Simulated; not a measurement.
# GaPNH7 at 2 levels of theory: results, times and hardware

GaPNH7 has 10 atoms, and is taken here as neutral and with spin multiplicity 1. A geometry optimisation at the B3LYP/def2-SVP level (99 basis functions) took 58 s, on 2 threads of an AMD EPYC 7R43 (Zen 3). Every run below took under a minute.

Neighbour distances at the start: Ga–N 1.89 Å, Ga–H 1.56 Å, P–H 1.43 Å, N–H 1.02 Å. No bond of normal length joins GaNH4 and PH3, which come within 2.27 Å. Geometry optimisation, computed with an electronic-structure code. Settings: def2-SVP (99 functions). B3LYP took 58 s on 2 threads of an AMD EPYC 7R43 (Zen 3). Result: energy −2324.83567 hartree, dipole 2.90 D.

Neighbour distances at the start: Ga–N 1.90 Å, Ga–H 1.57 Å, P–H 1.43 to 1.44 Å, N–H 1.02 Å. No bond of normal length joins GaNH4 and PH3, which come within 2.27 Å. Geometry optimisation, computed with an electronic-structure code. Settings: def2-mTZVP (98 functions). PBE-D4 took 33 s on 2 threads of an Intel Xeon 6975P-C (Granite Rapids). Result: energy −2324.64804 hartree, dipole 2.16 D.

The B3LYP/def2-SVP run was launched with `dft run input.yaml --threads 2 --pin off --max-ram 3072MiB --backend cpu --events-out ev --progress --plain --runs-dir out`.

Each time is the wall time of a single run on a host shared with other jobs, which makes it rough. The program was a development build of December 2026, and later builds may differ in speed. Unless noted, its times include a search for a lower state from other starts. The results hold for the settings shown, and need not be converged.
